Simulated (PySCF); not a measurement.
# C6H6F4: results and run times by method

C6H6F4 (SMILES FC1C=C(CC(F)(F)F)C1) has 16 atoms, and is taken here as neutral and with spin multiplicity 1. An NMR calculation at the PBE0/IGLO-II level (256 basis functions) finished in 42 s in PySCF, on 1 thread of an Arm Neoverse V2. Every run below took under a minute.

Neighbour distances: C–F 1.34 to 1.37 Å, C–C 1.33 to 1.55 Å, C–H 1.07 to 1.09 Å. NMR calculations with field gradients, computed with PySCF 2.14.0 (with in-house routines). Settings: density fitting. Hardware for each run: 1 thread of an Arm Neoverse V2.
- BLYP (pcSseg-1, 200 functions): 38 s; mean C shielding 74.4 ppm, mean H shielding 27.85 ppm, HOMO–LUMO gap 5.27 eV
- PBE0 (IGLO-II, 256 functions): 42 s; mean C shielding 88.4 ppm, mean H shielding 28.24 ppm, HOMO–LUMO gap 7.46 eV

No cost ratio is given, since the runs differ in settings.

Times are wall-clock times, each measured once on a host shared with other jobs, which makes it rough. The results hold for the settings shown, and need not be converged.
